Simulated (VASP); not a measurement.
# MgS (Fm-3m) in VASP: notebook

Aim: see how the results for MgS move with the level of theory and the settings. Levels: PBEsol, PBE, r2SCANh. Tasks: vibrations by perturbation theory, elastic constants, band structure.

All numbers are computed with VASP 6.6.1; they aren't measurements. Logs are shortened: lines on timing, memory, paths and dates and some standing lists are left out, and cuts for length are marked.

## Step 1: The cell of the first run

Symmetry: Fm-3m, No. 225, cubic system. Conventional cell: a = 5.203 Å, b = 5.203 Å, c = 5.203 Å, α = 90.00°, β = 90.00°, γ = 90.00°. S (site symmetry m-3m) has 6 Mg at 2.60 Å within 3.4 Å. Mg (site symmetry m-3m) has 6 S at 2.60 Å within 3.4 Å.

## Step 2: Vibrations by perturbation theory, PBEsol

INCAR reads:

```
PREC = Accurate
ENCUT = 520
EDIFF = 1E-8
ISMEAR = -1
SIGMA = 0.05
LREAL = F
LASPH = T
NELM = 60
ALGO = Normal
ISIF = 2
LWAVE = F
LCHARG = F
GGA = PS
IBRION = 8
NSW = 1
```

KPOINTS reads:

```
Automatic mesh
0
Gamma
  9 9 9
```

POSCAR reads:

```
MgS
1.0
    0.0000000000      2.6016500000      2.6016500000
    2.6016500000      0.0000000000      2.6016500000
    2.6016500000      2.6016500000      0.0000000000
S Mg
1 1
Direct
    0.5000000000      0.5000000000      0.5000000000
    0.0000000000      0.0000000000      0.0000000000
```

Potentials or basis: VASP PAW PBE potentials, release 64 (S, Mg).

On the command line:

```bash
$ cat potpaw_PBE.64/S/POTCAR potpaw_PBE.64/Mg/POTCAR > POTCAR
$ mpirun -np 1 vasp_std > vasp.out
```

OUTCAR:

```text
PREC = Accurate
   ENCUT = 520
   EDIFF = 1E-8
   ISMEAR = -1
   LREAL = F
   LASPH = T
   NELM = 60
   ISIF = 2
   GGA = PS
   IBRION = 8
   NSW = 1

 ion  position               nearest neighbor table
   1  0.500  0.500  0.500-   2 2.60   2 2.60   2 2.60   2 2.60   2 2.60   2 2.60
   2  0.000  0.000  0.000-   1 2.60   1 2.60   1 2.60   1 2.60   1 2.60   1 2.60

  LATTYP: Found a face centered cubic cell.
 ALAT       =     5.2033000000

  Lattice vectors:

 A1 = (   0.0000000000,   2.6016500000,   2.6016500000)
 A2 = (   2.6016500000,   0.0000000000,   2.6016500000)
 A3 = (   2.6016500000,   2.6016500000,   0.0000000000)

Analysis of symmetry for initial positions (statically):
=====================================================================
 Subroutine PRICEL returns:
 Original cell was already a primitive cell.

 Routine SETGRP: Setting up the symmetry group for a
 face centered cubic supercell.

 Subroutine GETGRP returns: Found 48 space group operations
 (whereof 48 operations were pure point group operations)
 out of a pool of 48 trial point group operations.

The static configuration has the point symmetry O_h .

Analysis of symmetry for dynamics (positions and initial velocities):
=====================================================================
 Subroutine PRICEL returns:
 Original cell was already a primitive cell.

 Routine SETGRP: Setting up the symmetry group for a
 face centered cubic supercell.

 Subroutine GETGRP returns: Found 48 space group operations
 (whereof 48 operations were pure point group operations)
 out of a pool of 48 trial point group operations.

The dynamic configuration has the point symmetry O_h .

 Subroutine INISYM returns: Found 48 space group operations
 (whereof 48 operations are pure point group operations),
 and found     1 'primitive' translations

----------------------------------------------------------------------------------------

                                     Primitive cell

  volume of cell :      35.2190

[... 419 lines left out ...]

 VOLUME and BASIS-vectors are now :
 -----------------------------------------------------------------------------
  energy-cutoff  :      520.00
  volume of cell :       35.22
      direct lattice vectors                 reciprocal lattice vectors
     0.000000000  2.601650000  2.601650000    -0.192185728  0.192185728  0.192185728
     2.601650000  0.000000000  2.601650000     0.192185728 -0.192185728  0.192185728
     2.601650000  2.601650000  0.000000000     0.192185728  0.192185728 -0.192185728

 POSITION                                       TOTAL-FORCE (eV/Angst)
 -----------------------------------------------------------------------------------
      2.60165      2.60165      2.60165         0.000000      0.000000      0.000000
      0.00000      0.00000      0.00000        -0.000000     -0.000000     -0.000000
 -----------------------------------------------------------------------------------
    total drift:                                0.000000      0.000000      0.000000

  FREE ENERGIE OF THE ION-ELECTRON SYSTEM (eV)
  ---------------------------------------------------
  free  energy   TOTEN  =        -9.0735227919 eV

  energy  without entropy=       -9.0735227919  energy(sigma->0) =       -9.07352279

[... ionic steps 2 to 3 ...]

--------------------------------------- Ionic step        4  -------------------------------------------

------------------------ aborting loop because EDIFF is reached ----------------------------------------

[... ionic steps 5 to 6 ...]

--------------------------------------- Ionic step        7  -------------------------------------------

 Free energy of the ion-electron system (eV)
  ---------------------------------------------------
  ---------------------------------------------------
  free energy    TOTEN  =        -0.00174999 eV

  energy without entropy =       -0.00174999

------------------------ aborting loop because EDIFF is reached ----------------------------------------

 INTERNAL STRAIN TENSOR  FOR ION    2  DIRECTION 1   (eV/Angst):
 -----------------------------------------------------------------------------
     0.00124  0.00000  0.00000
    -0.00000 -0.00122  0.00000
     0.00000  0.00000 -0.00122

 INTERNAL STRAIN TENSOR FOR ION    2 for displacements in x,y,z  (eV/Angst):
          X           Y           Z          XY          YZ          ZX
  --------------------------------------------------------------------------------
  x     0.00000     0.00000     0.00000     0.00000     0.00000     0.00000
  y     0.00000     0.00000     0.00000     0.00000     0.00000     0.00000
  z     0.00000     0.00000     0.00000     0.00000     0.00000     0.00000

 SECOND DERIVATIVES (NOT SYMMETRIZED)
 ------------------------------------
               1X          1Y          1Z          2X          2Y          2Z
  1X    -2.796841    0.000000    0.000000    2.796841    0.000000    0.000000
  1Y     0.000000   -2.796841    0.000000    0.000000    2.796841    0.000000
  1Z     0.000000    0.000000   -2.796841    0.000000    0.000000    2.796841
  2X     2.796928    0.000000    0.000000   -2.796928    0.000000    0.000000
  2Y     0.000000    2.796928    0.000000    0.000000   -2.796928    0.000000
  2Z     0.000000    0.000000    2.796928    0.000000    0.000000   -2.796928

 Eigenvectors and eigenvalues of the dynamical matrix
 ----------------------------------------------------

   1 f  =    7.031470 THz    44.180028 2PiTHz  234.544590 cm-1    29.079810 meV
             X         Y         Z           dx          dy          dz
      2.601650  2.601650  2.601650     0.000000    0.656623    0.000000
      0.000000  0.000000  0.000000     0.000000   -0.754219    0.000000
[... 21 lines left out ...]
   6 f/i=    0.000054 THz     0.000340 2PiTHz    0.001807 cm-1     0.000224 meV
             X         Y         Z           dx          dy          dz
      2.601650  2.601650  2.601650     0.000000    0.000000    0.754219
      0.000000  0.000000  0.000000     0.000000    0.000000    0.656623

--------------------------------------------------------------------------------------------------------

 ELASTIC MODULI CONTR FROM IONIC RELAXATION (kBar)
 Direction    XX          YY          ZZ          XY          YZ          ZX
 --------------------------------------------------------------------------------
 XX           0.0000      0.0000      0.0000      0.0000      0.0000      0.0000
 YY           0.0000      0.0000      0.0000      0.0000      0.0000      0.0000
 ZZ           0.0000      0.0000      0.0000      0.0000      0.0000      0.0000
 XY           0.0000      0.0000      0.0000      0.0000      0.0000      0.0000
 YZ           0.0000      0.0000      0.0000      0.0000      0.0000      0.0000
 ZX           0.0000      0.0000      0.0000      0.0000      0.0000      0.0000
 --------------------------------------------------------------------------------
```

It took 1.7 min on 1 thread of AMD EPYC 7R43 (Zen 3), shared host; peak memory 0.18 GiB.

Results:

* Highest phonon frequency at Γ, LO-TO splitting left out: 235 cm⁻¹

Phonon frequencies in cm⁻¹ (negative: imaginary):
| q point | frequencies |
| --- | --- |
| (0.000, 0.000, 0.000) | 0 0 0 235 235 235 |

Caveat: the cell stands under pressure or tension, which shifts response properties; the PAW data sets were made with another functional, which shifts forces and pressure a little.

## Step 3: Elastic constants, PBE

INCAR reads:

```
ALGO = Normal
EDIFF = 1E-8
ENCUT = 600
GGA = PE
IBRION = 6
ISIF = 3
ISMEAR = -1
LASPH = T
LCHARG = F
LREAL = F
LWAVE = F
NELM = 60
NFREE = 2
NSW = 1
POTIM = 0.015
PREC = Accurate
SIGMA = 0.05
```

KPOINTS reads:

```
k-points
0
Gamma
  7 7 7
```

POSCAR is that of step 2.

Potentials or basis: VASP PAW PBE potentials, release 64 (S, Mg).

On the command line:

```bash
$ cat potpaw_PBE.64/S/POTCAR potpaw_PBE.64/Mg/POTCAR > POTCAR
$ mpirun -np 1 vasp_std > vasp.out
```

Wall time 5.9 min (1 thread of AMD EPYC 7R43 (Zen 3), shared host); peak memory 0.2 GiB.

Results (log left out):

* Elastic constants C11, C12, C44: 149, 43, 55 GPa
* Voigt bulk modulus: 79 GPa
* Highest phonon frequency at Γ, LO-TO splitting left out: 234 cm⁻¹

Phonon frequencies in cm⁻¹ (negative: imaginary):
| q point | frequencies |
| --- | --- |
| (0.000, 0.000, 0.000) | 0 0 0 234 234 234 |

Elastic tensor in Voigt notation (GPa, in the Cartesian axes of the cell as first typed):
```
149  43  43   0   0   0
 43 149  43   0   0   0
 43  43 149   0   0   0
  0   0   0  55   0   0
  0   0   0   0  55   0
  0   0   0   0   0  55
```

Clamped-ion elastic tensor (GPa):
```
149  43  43   0   0   0
 43 149  43   0   0   0
 43  43 149   0   0   0
  0   0   0  55   0   0
  0   0   0   0  55   0
  0   0   0   0   0  55
```

Pressure term: the cell is under a pressure of 0.89 GPa, the mean of the first three numbers on the first "in kB" line of OUTCAR. By the convention of its IBRION = 6 tables, VASP leaves the pressure out of the nine constants of the upper-left block (C11, C12, …, C33). The slopes of stress against strain, which give the moduli and decide stability, include it. So 0.89 GPa was added to those nine, and the others, such as C44, are unchanged. That makes C11 149 GPa in place of 148, and the Voigt bulk modulus 79 GPa in place of 78.

## Step 4: Band structure, r2SCANh

POSCAR is that of step 3.

INCAR.step1 reads:

```
SYSTEM = MgS
ALGO = Normal
EDIFF = 1E-6
EFERMI = MIDGAP
ENCUT = 300
GGA = PE
GGA_COMPAT = .False.
ISMEAR = 0
LASPH = .True.
LCHARG = .False.
LREAL = .False.
LWAVE = .True.
NBANDS = 16
NELM = 120
PREC = Accurate
SIGMA = 0.03
```

INCAR.step2 reads:

```
SYSTEM = MgS
AEXX = 0.1
ALGO = Normal
EDIFF = 1E-6
EFERMI = MIDGAP
ENCUT = 300
GGA_COMPAT = .False.
HFRCUT = -1
ISMEAR = 0
ISTART = 1
LASPH = .True.
LCHARG = .False.
LHFCALC = .True.
LMIXTAU = .True.
LREAL = .False.
LWAVE = .False.
METAGGA = R2SCAN
NBANDS = 16
NELM = 120
PREC = Accurate
PRECFOCK = Fast
SIGMA = 0.03
```

KPOINTS reads:

```
Automatic mesh
0
Gamma
  4 4 4
  0 0 0
```

KPOINTS_OPT reads:

```
path GXWKGLUWLK,UX
6
line-mode
reciprocal
 0.0000000000  0.0000000000  0.0000000000  G
 0.5000000000  0.0000000000  0.5000000000  X

 0.5000000000  0.0000000000  0.5000000000  X
 0.5000000000  0.2500000000  0.7500000000  W

 0.5000000000  0.2500000000  0.7500000000  W
 0.3750000000  0.3750000000  0.7500000000  K

 0.3750000000  0.3750000000  0.7500000000  K
 0.0000000000  0.0000000000  0.0000000000  G

 0.0000000000  0.0000000000  0.0000000000  G
 0.5000000000  0.5000000000  0.5000000000  L

 0.5000000000  0.5000000000  0.5000000000  L
 0.6250000000  0.2500000000  0.6250000000  U

 0.6250000000  0.2500000000  0.6250000000  U
 0.5000000000  0.2500000000  0.7500000000  W

 0.5000000000  0.2500000000  0.7500000000  W
 0.5000000000  0.5000000000  0.5000000000  L

 0.5000000000  0.5000000000  0.5000000000  L
 0.3750000000  0.3750000000  0.7500000000  K

 0.6250000000  0.2500000000  0.6250000000  U
 0.5000000000  0.0000000000  0.5000000000  X
```

On the command line:

```bash
$ cat potpaw_PBE.64/S/POTCAR potpaw_PBE.64/Mg/POTCAR > POTCAR
$ cp INCAR.step1 INCAR
$ mpirun -np 1 vasp_std > vasp.out
$ cp INCAR.step2 INCAR
$ mpirun -np 1 vasp_std > vasp.out
```

Wall time 64 s (1 thread of Intel Xeon 6975P-C (Granite Rapids), shared host); peak memory 0.14 GiB.

It converged, with:

```
Free energy             : -15.5272 eV
Band gap on the k mesh  : 4.02 eV (least direct gap 5.20 eV)
Band gap along the path : 4.02 eV (least direct gap 5.20 eV)
```

Levels at the corners of the path, in eV from the valence-band top:
| point | band 1 | band 2 | band 3 | band 4 | band 5 | band 6 | band 7 | band 8 | band 9 |
| --- | --- | --- | --- | --- | --- | --- | --- | --- | --- |
| Γ | -13.64 | 0.00 | 0.00 | 0.00 | 5.20 | 9.21 | 9.21 | 9.21 | 11.71 |
| X | -11.86 | -4.44 | -1.79 | -1.79 | 4.02 | 5.52 | 13.88 | 14.32 | 15.27 |
| X | -11.86 | -4.44 | -1.79 | -1.79 | 4.02 | 5.52 | 13.88 | 14.32 | 15.27 |
| W | -11.81 | -3.41 | -3.41 | -2.42 | 6.55 | 9.30 | 9.30 | 9.50 | 16.25 |
| W | -11.81 | -3.41 | -3.41 | -2.42 | 6.55 | 9.30 | 9.30 | 9.50 | 16.25 |
| K | -11.86 | -3.90 | -3.32 | -1.45 | 5.14 | 7.99 | 11.17 | 11.66 | 13.65 |
| K | -11.86 | -3.90 | -3.32 | -1.45 | 5.14 | 7.99 | 11.17 | 11.66 | 13.65 |
| Γ | -13.64 | 0.00 | 0.00 | 0.00 | 5.20 | 9.21 | 9.21 | 9.21 | 11.71 |
| Γ | -13.64 | 0.00 | 0.00 | 0.00 | 5.20 | 9.21 | 9.21 | 9.21 | 11.71 |
| L | -12.26 | -5.07 | -0.64 | -0.64 | 5.81 | 8.17 | 8.17 | 11.96 | 13.91 |
| L | -12.26 | -5.07 | -0.64 | -0.64 | 5.81 | 8.17 | 8.17 | 11.96 | 13.91 |
| U | -11.86 | -3.90 | -3.32 | -1.45 | 5.14 | 7.99 | 11.17 | 11.66 | 13.65 |
| U | -11.86 | -3.90 | -3.32 | -1.45 | 5.14 | 7.99 | 11.17 | 11.66 | 13.65 |
| W | -11.81 | -3.41 | -3.41 | -2.42 | 6.55 | 9.30 | 9.30 | 9.50 | 16.25 |
| W | -11.81 | -3.41 | -3.41 | -2.42 | 6.55 | 9.30 | 9.30 | 9.50 | 16.25 |
| L | -12.26 | -5.07 | -0.64 | -0.64 | 5.81 | 8.17 | 8.17 | 11.96 | 13.91 |
| L | -12.26 | -5.07 | -0.64 | -0.64 | 5.81 | 8.17 | 8.17 | 11.96 | 13.91 |
| K | -11.86 | -3.90 | -3.32 | -1.45 | 5.14 | 7.99 | 11.17 | 11.66 | 13.65 |
| U | -11.86 | -3.90 | -3.32 | -1.45 | 5.14 | 7.99 | 11.17 | 11.66 | 13.65 |
| X | -11.86 | -4.44 | -1.79 | -1.79 | 4.02 | 5.52 | 13.88 | 14.32 | 15.27 |

Caveat: the k points lie up to 0.52 Å⁻¹ apart; the cutoff is under 1.25 times the usual one of these potentials, so pressure, stress and relaxed cells hold a basis-set (Pulay) error; the PAW data sets were made with another functional, which shifts forces and pressure a little.

## Step 5: Band structure, r2SCANh

POSCAR is that of step 4.

Changes to INCAR.step1 since step 4:

```diff
@@ -2,5 +2,5 @@
 ALGO = Normal
-EDIFF = 1E-6
+EDIFF = 1E-7
 EFERMI = MIDGAP
-ENCUT = 300
+ENCUT = 520
 GGA = PE
```

Changes to INCAR.step2 since step 4:

```diff
@@ -3,5 +3,5 @@
 ALGO = Normal
-EDIFF = 1E-6
+EDIFF = 1E-7
 EFERMI = MIDGAP
-ENCUT = 300
+ENCUT = 520
 GGA_COMPAT = .False.
```

KPOINTS reads:

```
Automatic mesh
0
Gamma
  6 6 6
  0 0 0
```

Changes to KPOINTS_OPT since step 4:

```diff
@@ -1,3 +1,3 @@
 path GXWKGLUWLK,UX
-6
+14
 line-mode
```

On the command line:

```bash
$ cat potpaw_PBE.64/S/POTCAR potpaw_PBE.64/Mg/POTCAR > POTCAR
$ cp INCAR.step1 INCAR
$ mpirun -np 1 vasp_std > vasp.out
$ cp INCAR.step2 INCAR
$ mpirun -np 1 vasp_std > vasp.out
```

Wall time 19 min (1 thread of Intel Xeon 6975P-C (Granite Rapids), shared host); peak memory 0.26 GiB.

It converged, with:

* Free energy: -15.5662 eV
* Band gap on the k mesh: 4.02 eV (least direct gap 5.19 eV)
* Band gap along the path: 4.02 eV (least direct gap 5.19 eV)

Levels at the corners of the path, in eV from the valence-band top:
| point | band 1 | band 2 | band 3 | band 4 | band 5 | band 6 | band 7 | band 8 | band 9 |
| --- | --- | --- | --- | --- | --- | --- | --- | --- | --- |
| Γ | -13.64 | 0.00 | 0.00 | 0.00 | 5.19 | 9.20 | 9.20 | 9.20 | 11.70 |
| X | -11.86 | -4.44 | -1.79 | -1.79 | 4.02 | 5.51 | 13.87 | 14.31 | 15.28 |
| X | -11.86 | -4.44 | -1.79 | -1.79 | 4.02 | 5.51 | 13.87 | 14.31 | 15.28 |
| W | -11.82 | -3.41 | -3.41 | -2.43 | 6.55 | 9.30 | 9.30 | 9.50 | 16.25 |
| W | -11.82 | -3.41 | -3.41 | -2.43 | 6.55 | 9.30 | 9.30 | 9.50 | 16.25 |
| K | -11.87 | -3.91 | -3.32 | -1.45 | 5.14 | 7.99 | 11.17 | 11.66 | 13.65 |
| K | -11.87 | -3.91 | -3.32 | -1.45 | 5.14 | 7.99 | 11.17 | 11.66 | 13.65 |
| Γ | -13.64 | 0.00 | 0.00 | 0.00 | 5.19 | 9.20 | 9.20 | 9.20 | 11.70 |
| Γ | -13.64 | 0.00 | 0.00 | 0.00 | 5.19 | 9.20 | 9.20 | 9.20 | 11.70 |
| L | -12.26 | -5.07 | -0.64 | -0.64 | 5.80 | 8.17 | 8.17 | 11.96 | 13.91 |
| L | -12.26 | -5.07 | -0.64 | -0.64 | 5.80 | 8.17 | 8.17 | 11.96 | 13.91 |
| U | -11.87 | -3.91 | -3.32 | -1.45 | 5.14 | 7.99 | 11.17 | 11.66 | 13.65 |
| U | -11.87 | -3.91 | -3.32 | -1.45 | 5.14 | 7.99 | 11.17 | 11.66 | 13.65 |
| W | -11.82 | -3.41 | -3.41 | -2.43 | 6.55 | 9.30 | 9.30 | 9.50 | 16.25 |
| W | -11.82 | -3.41 | -3.41 | -2.43 | 6.55 | 9.30 | 9.30 | 9.50 | 16.25 |
| L | -12.26 | -5.07 | -0.64 | -0.64 | 5.80 | 8.17 | 8.17 | 11.96 | 13.91 |
| L | -12.26 | -5.07 | -0.64 | -0.64 | 5.80 | 8.17 | 8.17 | 11.96 | 13.91 |
| K | -11.87 | -3.91 | -3.32 | -1.45 | 5.14 | 7.99 | 11.17 | 11.66 | 13.65 |
| U | -11.87 | -3.91 | -3.32 | -1.45 | 5.14 | 7.99 | 11.17 | 11.66 | 13.65 |
| X | -11.86 | -4.44 | -1.79 | -1.79 | 4.02 | 5.51 | 13.87 | 14.31 | 15.28 |

Caveat: the PAW data sets were made with another functional, which shifts forces and pressure a little.

## Step 6: The runs side by side

```csv
task,level,k mesh,cutoff (eV),smearing,dipole correction,ions in elastic constants,tolerance level,purpose,route,gap on the mesh (eV)
vibrations by perturbation theory,PBEsol,9 × 9 × 9,520,fermi-dirac 0.05 eV,no,-,-,-,-,-
elastic constants,PBE,7 × 7 × 7,600,fermi-dirac 0.05 eV,no,relaxed,-,-,-,-
band structure,r2SCANh,4 × 4 × 4,300,gaussian 0.03 eV,-,-,standard,bands,KPOINTS_OPT,4.02
band structure,r2SCANh,6 × 6 × 6,520,gaussian 0.03 eV,-,-,standard,bands,KPOINTS_OPT,4.02
```

Alike in all rows: potentials or basis VASP PAW PBE potentials, release 64 (S, Mg); no spin polarisation; cell as given.

Caveats: some runs use coarse meshes; the PAW data sets were made with another functional, which shifts forces and pressure a little (at least some runs); the cell stands under pressure or tension, which shifts response properties (at least some runs); the cutoff is under 1.25 times the usual one of these potentials, so pressure, stress and relaxed cells hold a basis-set (Pulay) error (at least some runs).

Total energies depend on the potentials used, so only differences within one code and one set of settings carry meaning.
